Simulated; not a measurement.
# What PBE and CCSDT(Q) cost for BSi2

BSi2 has 3 atoms, and is taken here as neutral and with spin multiplicity 4, which need not be its ground state. A run at the CCSDT(Q)/cc-pVDZ level (50 basis functions) took 31 s, on 1 thread of an Intel Xeon Platinum 8488C (Sapphire Rapids). Every run below took under five minutes.

Neighbour distances: B–Si 1.95 Å. Single points, computed with an electronic-structure code.

| Method | Basis | Energy (hartree) | Correlation energy (hartree) | Wall time | Hardware | Notes |
| --- | --- | --- | --- | --- | --- | --- |
| LDA | cc-pVDZ (50 functions) | −601.02112 | – | 3.3 s | 1 thread, Intel Xeon Platinum 8488C (Sapphire Rapids) | unrestricted |
| PBE | cc-pVDZ (50 functions) | −603.29330 | – | 5.5 s | 1 thread, Intel Xeon Platinum 8488C (Sapphire Rapids) | unrestricted |
| r²SCAN | cc-pVDZ (50 functions) | −603.55150 | – | 14 s | 1 thread, Intel Xeon Platinum 8488C (Sapphire Rapids) | unrestricted; also forces |
| HF | cc-pVDZ (50 functions) | −602.38389 | – | 1.9 s | 1 thread, Intel Xeon Platinum 8488C (Sapphire Rapids) | unrestricted |
| B3LYP | cc-pVDZ (50 functions) | −603.66451 | – | 3.5 s | 1 thread, Intel Xeon Platinum 8488C (Sapphire Rapids) | unrestricted |
| r²SCANh | cc-pVDZ (50 functions) | −603.54799 | – | 10 s | 1 thread, Intel Xeon Platinum 8488C (Sapphire Rapids) | unrestricted |
| ωB97M-V | cc-pVDZ (50 functions) | −603.57930 | – | 12 s | 1 thread, Intel Xeon Platinum 8488C (Sapphire Rapids) | unrestricted; also forces |
| B2PLYP | cc-pVDZ (50 functions) | −603.34453 | – | 2.9 s | 1 thread, Intel Xeon Platinum 8488C (Sapphire Rapids) | 11 frozen orbitals; unrestricted |
| RPA@PBE | cc-pVDZ (50 functions) | −602.73757 | −0.37921 | 9.0 s | 1 thread, Intel Xeon Platinum 8488C (Sapphire Rapids) | 11 frozen orbitals; unrestricted |
| MRCISD+Q(11,11) | cc-pVDZ (50 functions) | −602.61613 | – | 76 s | 1 thread, Intel Xeon Platinum 8488C (Sapphire Rapids) | frozen core; restricted open-shell |
| CCSD(T) | cc-pVDZ (50 functions) | −602.61566 | −0.23177 | 22 s | 1 thread, Intel Xeon Platinum 8488C (Sapphire Rapids) | 11 frozen orbitals; unrestricted; also forces |
| CCSD(T) | cc-pVTZ (98 functions) | −602.68011 | −0.28450 | 18 s | 1 × NVIDIA H100 + 2 threads, AMD EPYC 7R13 (Zen 3) | 11 frozen orbitals; restricted open-shell |
| CCSDT(Q) | cc-pVDZ (50 functions) | −602.61878 | −0.23489 | 31 s | 1 thread, Intel Xeon Platinum 8488C (Sapphire Rapids) | 11 frozen orbitals; unrestricted |

No ratio to PBE/cc-pVDZ is drawn for the higher levels, because of different hardware or settings or searches for a lower state. CCSDT(Q)/cc-pVDZ lies 3.12 millihartree below CCSD(T)/cc-pVDZ.

Another geometry was used too. Neighbour distances: B–Si 1.87 Å. Single points, computed with an electronic-structure code. Settings: cc-pVDZ (50 functions). Each run used 1 thread of an Arm Neoverse V1.

| Method | Energy (hartree) | Correlation energy (hartree) | Wall time | Notes |
| --- | --- | --- | --- | --- |
| PBE | −603.28685 | – | 15 s | unrestricted |
| MP2 | −602.56841 | −0.19774 | 4.4 s | no frozen orbitals; restricted open-shell |

No ratio is drawn from the two times, since the runs differ in settings.

The CCSDT(Q)/cc-pVDZ run was launched with `dft run in.yaml --threads 1 --pin off --events-out ev --progress --plain --max-ram 2393MiB`.

Each time is the wall time of a single run on a shared host, where other jobs can slow it. Other jobs may have used the GPU too. The times of the program are those of a development build of December 2026. Unless noted, its times include a search for a lower state from other starts. Results belong to these settings; their convergence is not shown here.
